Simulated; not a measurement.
CH3BSSi: results and run times by method

CH3BSSi has 7 atoms, and is taken here as neutral and with spin multiplicity 1. A run at the CCSD(T)/def2-TZVPP level (188 basis functions) needed 34 s, on 2 threads of an Arm Neoverse V2.

Neighbour distances include: C–S 1.69 Å, B–S 1.99 Å, Si–C 1.66 Å, B–C 1.69 Å. Single points, run with an electronic-structure code. Settings: def2-TZVPP (188 functions). Each run used 2 threads of an Arm Neoverse V2.

Method     Energy (hartree)  Correlation energy (hartree)  HOMO–LUMO gap (eV)  Wall time  Notes
PBE-D4     −751.98744        –                             –                   2.1 s
r²SCAN-D4  −752.29428        –                             –                   4.6 s
B3LYP-D4   −752.44015        –                             –                   2.5 s
PBE0-D4    −752.04891        –                             4.99                2.9 s
ωB97M-V    −752.31797        –                             –                   8.5 s
CCSD(T)    −751.31006        −0.62619                      –                   34 s       12 frozen orbitals

At the same numerical settings on the same kind of machine, r²SCAN-D4 took about 2.2 times as long as PBE-D4, ωB97M-V about 4.1 times and CCSD(T) about 16 times.

The CCSD(T) run was launched with:
    dft run in.yaml --threads 2 --pin off --events-out ev --progress --plain --max-ram 4352MiB

Each time is the wall time of a single run on a host shared with other jobs, which makes it rough. The program was a development build of December 2026, and later builds may differ in speed. Unless noted, its times include a search for a lower state from other starts. The results hold for the settings shown, and need not be converged.
